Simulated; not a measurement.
# The cost of calculations on ScGa7N8

The system is a periodic cell of composition ScGa7N8. A run at the r²SCAN level (96 atoms, 1×1×1 shifted k mesh) finished in 10 s, on one NVIDIA H100 GPU and 4 threads of an AMD EPYC 7R13 (Zen 3). Every run below took under a minute.

Cell: 96 atoms, space group P1, edges of 9.659, 11.162 and 10.425 Å, angles of 90°, 11.71 Å³ per atom. Single point with forces, populations and analysis of states, run with an electronic-structure code. Settings: plane waves to 500 eV with PAW; a 1×1×1 shifted k mesh; no spin polarisation; symmetry off. r²SCAN took 10 s on one NVIDIA H100 GPU and 4 threads of an AMD EPYC 7R13 (Zen 3). Result: gap 3.60 eV, largest force 0.165 eV/Å.

Starting cell: 96 atoms, space group P1, edges of 9.731, 11.237 and 10.195 Å, angles of 90°, 11.61 Å³ per atom. Relaxation of the atoms and part of the cell, computed with an electronic-structure code. Further output: populations. Settings: plane waves to 420 eV with PAW; a 1×1×1 shifted k mesh; no spin polarisation; symmetry off. PBEsol took 17 s on one NVIDIA H100 GPU and 4 threads of an AMD EPYC 7R13 (Zen 3). Result: relaxed volume 11.71 Å³/atom, gap 3.12 eV.

The r²SCAN run was launched with `dft run in.yaml --threads 4 --pin off --max-ram 42750MiB --runs-dir r --events-out ev --progress --plain --backend cuda --devices 0, --max-vram 37GiB`.

Each time is the wall time of a single run on a shared host, where other jobs can slow it. Other jobs may have used the GPU too. The program was a development build of December 2026, and later builds may differ in speed. Gaps are read on the k mesh, which can miss the band edges. The results hold for the settings shown, and need not be converged.
